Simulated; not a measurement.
GaBSiH3Cl at 3 levels of theory: results, times and hardware

GaBSiH3Cl (SMILES B[SiH-][Ga+][Cl]) has 7 atoms, and is taken here as neutral and with spin multiplicity 1. A run at the CCSD(T)/def2-SVP level (97 basis functions) took 9.9 s, on 1 thread of an Intel Xeon Platinum 8259CL (Cascade Lake). Every run below took under a minute.

Neighbour distances include: Ga–Cl 2.17 Å, Ga–Si 2.32 Å, B–Si 1.99 Å, Si–H 1.51 Å. Single points, run with an electronic-structure code. Each one ran with 1 thread of an Intel Xeon Platinum 8259CL (Cascade Lake).

Method   Basis                       Energy (hartree)  Correlation energy (hartree)  Wall time  Notes
MP2      def2-TZVPP (205 functions)  −2698.75618       −0.62589                      9.9 s      20 frozen orbitals
CCSD(T)  def2-SVP (97 functions)     −2698.16863       −0.57351                      9.9 s      20 frozen orbitals

No ratio is drawn from the two times, since the runs differ in settings.

Another geometry was used too. Neighbour distances include: Ga–Cl 2.16 Å, Ga–Si 2.56 Å, B–Si 1.93 Å, Si–H 1.51 Å. Single point, computed with an electronic-structure code. Settings: def2-SVP (97 functions); no search from other starts. r²SCAN-D4 took 2.9 s on 1 thread of an Intel Xeon Platinum 8259CL (Cascade Lake). Result: energy −2700.59882 hartree, HOMO–LUMO gap 1.92 eV.

The CCSD(T)/def2-SVP run was launched with:
    dft run input.yaml --threads 1 --pin off --max-ram 2610MiB --events-out events.jsonl --progress --plain --runs-dir runs

Times are wall-clock times, each measured once on a shared host, where other jobs can slow it. The program was a development build of December 2026, and later builds may differ in speed. Unless noted, its times include a search for a lower state from other starts. The results hold for the settings shown, and need not be converged.
